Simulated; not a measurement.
# The cost of calculations on Al36BN35H

The system is a supercell of composition Al36BN35H. A run at the HSE06 level (73 atoms, 1×1×1 shifted k mesh) took 3.8 min, on 8 threads of an Arm Neoverse V1, building on an earlier run. Every run below took under five minutes.

Cell: 73 atoms, edges of 9.389, 9.389 and 10.035 Å, angles of 90°, 90° and 120°, 10.49 Å³ per atom. Single points with forces, computed with an electronic-structure code. Settings: a 1×1×1 shifted k mesh; spin-polarised; total moment held. Each run used 8 threads of an Arm Neoverse V1.
- PBE (plane waves to 420 eV with PAW (an earlier set); started from an earlier run): 7.7 s; gap 0.62 eV, largest force 0.028 eV/Å, net moment 1.00 μB
- r²SCAN (plane waves to 500 eV with PAW (an earlier set)): 30 s; gap 1.14 eV, largest force 0.300 eV/Å, net moment 1.00 μB
- HSE06 (plane waves to 420 eV with PAW (an earlier set); started from an earlier run; also populations, field gradients and analysis of states): 3.8 min; gap 1.71 eV, largest force 0.235 eV/Å, net moment 1.00 μB

No ratio to PBE is drawn for r²SCAN or HSE06, since the runs differ in settings. From PBE to HSE06 the gap goes from 0.62 to 1.71 eV.

The HSE06 run was launched with `dft run input.yaml --threads 8 --pin off --max-ram 19783MiB --backend cpu --events-out ev --progress --plain --runs-dir out`.

Each time is the wall time of a single run on a shared host, where other jobs can slow it. The program was a development build of December 2026, and later builds may differ in speed. With spin, its times can include a search for a lower state. Gaps lie between the cell's highest filled and lowest empty level on the k mesh. The 1×1×1 mesh is coarse, and a denser one would cost more. Results belong to these settings; their convergence is not shown here.
